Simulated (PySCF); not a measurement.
# C4H6BCl at 2 levels of theory: results, times and hardware

C4H6BCl (SMILES BC1=C(Cl)CC1) has 12 atoms, and is taken here as neutral and with spin multiplicity 1. A TDDFT calculation at the B3LYP/def2-SVPD level (175 basis functions) took 36 s in PySCF, on 1 thread of an Arm Neoverse N1. Every run below took under a minute.

Neighbour distances include: C–Cl 1.70 Å, C–C 1.36 to 1.55 Å, B–C 1.52 Å, C–H 1.09 Å. TDDFT calculation with polarisability, run with PySCF 2.14.0 (with in-house routines). Settings: def2-SVPD (175 functions); density fitting. B3LYP (8 singlets and 3 triplets) took 36 s on 1 thread of an Arm Neoverse N1. Result: lowest singlet excitation 4.67 eV, HOMO–LUMO gap 4.90 eV.

The geometry is the same as above. NMR calculation with field gradients, computed with PySCF 2.14.0 (with in-house routines). Settings: pcSseg-1 (139 functions); density fitting. PBE0 took 25 s on 1 thread of an Arm Neoverse N1. Result: mean C shielding 83.7 ppm, mean H shielding 27.59 ppm, HOMO–LUMO gap 5.31 eV.

Times are wall-clock times, each measured once on a shared host, where other jobs can slow it. The results hold for the settings shown, and need not be converged.
